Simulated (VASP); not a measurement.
# The cost of calculations on Hf4N4

The system is a slab of composition Hf4N4. A run at the r²SCAN level (8 atoms, 12×12×1 k mesh) needed 55 min in VASP, with 1 MPI rank on a virtual AMD Turin.

Cell: 8 atoms, edges of 3.193, 3.193 and 25.277 Å, angles of 90°, 90° and 120°. Single points with forces, stress and fields on a grid, run with VASP 6.6.1. Settings: no spin polarisation.
- PBEsol (plane waves to 520 eV with PAW (Hf_pv, N); 18×18×1 mesh): 19 min with 1 MPI rank on an Intel Xeon (Emerald Rapids); no gap, largest force 6.226 eV/Å
- r²SCAN (plane waves to 580 eV with PAW (Hf_pv, N); 12×12×1 mesh): 55 min with 1 MPI rank on a virtual AMD Turin; no gap, largest force 7.057 eV/Å

No cost ratio is given, since the runs differ in hardware and settings. The forces show that the atoms are well away from equilibrium. The time of r²SCAN includes a first step with PBE, which took 16 min. A busy host probably lengthened the run of r²SCAN.

Each step of the r²SCAN run was launched with `mpirun -np 1 vasp_std > vasp.out`.

Each time is the wall time of a single run on a shared host, where other jobs can slow it. Results belong to these settings; their convergence is not shown here.
